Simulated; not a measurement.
The cost of calculations on Si55O108

The system is a supercell of composition Si55O108. A run at the HSE06 level (163 atoms, 1×1×1 shifted k mesh) took 78 s, on one NVIDIA GB200 GPU and 8 threads of an Arm Neoverse V2. Every run below took under five minutes.

Cell: 163 atoms, edges of 14.852, 14.852 and 10.886 Å, angles of 90°, 90° and 120°, 12.76 Å³ per atom. Single point with forces, populations and analysis of states, computed with an electronic-structure code. Settings: plane waves to 420 eV with PAW; a 1×1×1 shifted k mesh; no spin polarisation; symmetry off. HSE06 took 78 s on one NVIDIA GB200 GPU and 8 threads of an Arm Neoverse V2. Result: gap 4.44 eV, largest force 0.575 eV/Å.

The forces show that the atoms are well away from equilibrium.

Starting cell: 163 atoms, edges of 14.852, 14.852 and 10.886 Å, angles of 90°, 90° and 120°, 12.76 Å³ per atom. Its atoms' positions may differ from those above. Relaxation of the atoms, computed with an electronic-structure code. Further output: populations. Settings: plane waves to 420 eV with PAW; a 1×1×1 shifted k mesh; no spin polarisation; symmetry off. PBEsol took 31 s on one NVIDIA GB200 GPU and 8 threads of an Arm Neoverse V2. Result: gap 3.14 eV.

The HSE06 run was launched with:
    dft run in.yaml --threads 8 --pin off --max-ram 118750MiB --runs-dir r --events-out ev --progress --plain --backend cuda --devices 0, --max-vram 170GiB

Each time is the wall time of a single run on a host shared with other jobs, which makes it rough. Other jobs may have used the GPU too. The program was a development build of December 2026, and later builds may differ in speed. Gaps lie between the cell's highest filled and lowest empty level on the k mesh. The results hold for the settings shown, and need not be converged.
